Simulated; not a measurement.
MgBeS3 at 3 levels of theory: results, times and hardware

The system is a crystal of composition MgBeS3. A run at the HSE06 level (5 atoms, 6×6×4 k mesh) needed 14 min, on 1 thread of an Intel Xeon Platinum 8488C (Sapphire Rapids).

Cell: 5 atoms, space group P3m1, edges of 3.746, 3.746 and 7.459 Å, angles of 90°, 90° and 120°, 18.13 Å³ per atom. Single points, computed with an electronic-structure code. Settings: no spin polarisation. Hardware for each run: 1 thread of an Intel Xeon Platinum 8488C (Sapphire Rapids).

Method  Basis        k mesh   Gap (eV)  Pressure (GPa)  Largest force (eV/Å)  Wall time  Notes
PBE     PAW, 420 eV  12×12×4  1.44      –               –                     12 s       started from an earlier run; also analysis of states
r²SCAN  PAW, 500 eV  12×12×4  1.81      −1.1            0.224                 21 s       also forces and stress
HSE06   PAW, 420 eV  6×6×4    2.52      −1.6            0.398                 14 min     also forces, stress, bands on a path, DOS, populations and fields on a grid

No ratio to PBE is drawn for r²SCAN or HSE06, since the runs differ in settings.

The HSE06 run was launched with:
    dft run input.yaml --threads 1 --pin off --max-ram 2560MiB --backend cpu --events-out ev --progress --plain --runs-dir out

Each time is the wall time of a single run on a shared host, where other jobs can slow it. The program was a development build of December 2026, and later builds may differ in speed. Gaps are read on the k mesh, which can miss the band edges. The results hold for the settings shown, and need not be converged.
